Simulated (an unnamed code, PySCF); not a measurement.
# C5HN3: results and run times by method

C5HN3 has 9 atoms, and is taken here with a charge of +1 and with spin multiplicity 2.

Neighbour distances: C–N 1.14 to 1.15 Å, C–C 1.35 to 1.42 Å, C–H 1.08 Å. Single points, computed with PySCF 2.14.0. Settings: 6-31G* (114 functions); unrestricted. Each run used 1 thread of an Arm Neoverse V2.

| Method | Energy (hartree) | Wall time |
| --- | --- | --- |
| PBE | −354.46854 | 96 s |
| revPBE | −354.80927 | 95 s |
| TPSS | −354.95183 | 3.7 min |
| r²SCAN | −354.67826 | 3.9 min |
| B3LYP | −354.87829 | 1.7 min |
| BHLYP | −354.67002 | 1.8 min |
| PBE0 | −354.46011 | 95 s |

On like hardware and at like settings, r²SCAN took about 2.4 times as long as PBE, and PBE0 about as long.

Another geometry was used too. Neighbour distances: C–N 1.11 to 1.64 Å, C–C 1.11 to 1.65 Å. No bond of normal length joins C5N3 and H, which come within 1.60 Å. The geometry need not be a minimum. Single point with forces, computed with the unnamed code. Settings: def2-SVPD (168 functions); unrestricted; density fitting; PBE0-DH (8 frozen orbitals). Result: energy −353.65996 hartree.

⟨S²⟩ of the unrestricted determinant reaches 1.95, against 0.75 for a pure spin state.

The PBE0-DH/def2-SVPD run was launched with `dft run in.yaml --threads 4 --pin off --events-out ev --progress --plain --max-ram 10444MiB`.

Times are wall-clock times, each measured once on a shared host, where other jobs can slow it. Results belong to these settings; their convergence is not shown here.
